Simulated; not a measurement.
# What PBE and r²SCAN cost for In4BiF

The system is a crystal of composition In4BiF. A run at the r²SCAN level (6 atoms, 6×6×6 k mesh) finished in 44 s, on 1 thread of an Intel Xeon Platinum 8259CL (Cascade Lake). Every run below took under five minutes.

Starting cell: 6 atoms, space group R3m, edges of 5.272 Å, angles of 80.2°, 23.45 Å³ per atom. Relaxation of cell and atoms, run with an electronic-structure code. Settings: plane waves to 420 eV with PAW; a 3×3×3 k mesh; no spin polarisation. PBE took 59 s on 1 thread of an Intel Xeon Platinum 8259CL (Cascade Lake). Result: relaxed volume 27.38 Å³/atom, no gap.

Another cell: 6 atoms, space group R3m, edges of 5.657 Å, angles of 76.1°, 27.90 Å³ per atom. Single point with forces and stress, run with an electronic-structure code. Settings: plane waves to 500 eV with PAW; a 6×6×6 k mesh; no spin polarisation. r²SCAN took 44 s on 1 thread of an Intel Xeon Platinum 8259CL (Cascade Lake). Result: no gap, pressure −1.4 GPa, largest force 0.202 eV/Å.

The r²SCAN run was launched with `dft run input.yaml --threads 1 --pin off --max-ram 2560MiB --backend cpu --events-out ev --progress --plain --runs-dir out`.

Times are wall-clock times, each measured once on a shared host, where other jobs can slow it. The program was a development build of December 2026, and later builds may differ in speed. Results belong to these settings; their convergence is not shown here.
